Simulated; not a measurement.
# Ga3O3Cl3: results and run times by method

Ga3O3Cl3 has 9 atoms, and is taken here with a charge of +1 and with spin multiplicity 2. A run at the PBE-QIDH/def2-TZVP level (348 basis functions) finished in 15 s, on one NVIDIA H100 GPU and 2 threads of an AMD EPYC 7R13 (Zen 3), building on an earlier run. Every run below took under a minute.

Neighbour distances: Ga–Cl 2.13 Å, Ga–O 1.80 Å. Single points, computed with an electronic-structure code. Settings: def2-TZVP (348 functions); unrestricted; no search from other starts. Hardware for each run: one NVIDIA H100 GPU and 2 threads of an AMD EPYC 7R13 (Zen 3).

| Method | Energy (hartree) | Wall time | Notes |
| --- | --- | --- | --- |
| PBE-D4 | −7379.31945 | 21 s | started from an earlier run |
| PBE0-D4 | −7379.50170 | 53 s |  |
| PBE-QIDH | −7378.17099 | 15 s | 45 frozen orbitals; started from an earlier run |

No ratio to PBE-D4 is drawn for PBE0-D4 or PBE-QIDH, because of different settings or a start from an earlier run.

The PBE-QIDH run was launched with `dft run in.yaml --threads 2 --pin off --events-out ev --progress --plain --max-ram 32768MiB --backend cuda --devices 0, --max-vram 18GiB`.

Each time is the wall time of a single run on a host shared with other jobs, which makes it rough. Other jobs may have used the GPU too. The program was a development build of December 2026, and later builds may differ in speed. Results belong to these settings; their convergence is not shown here.
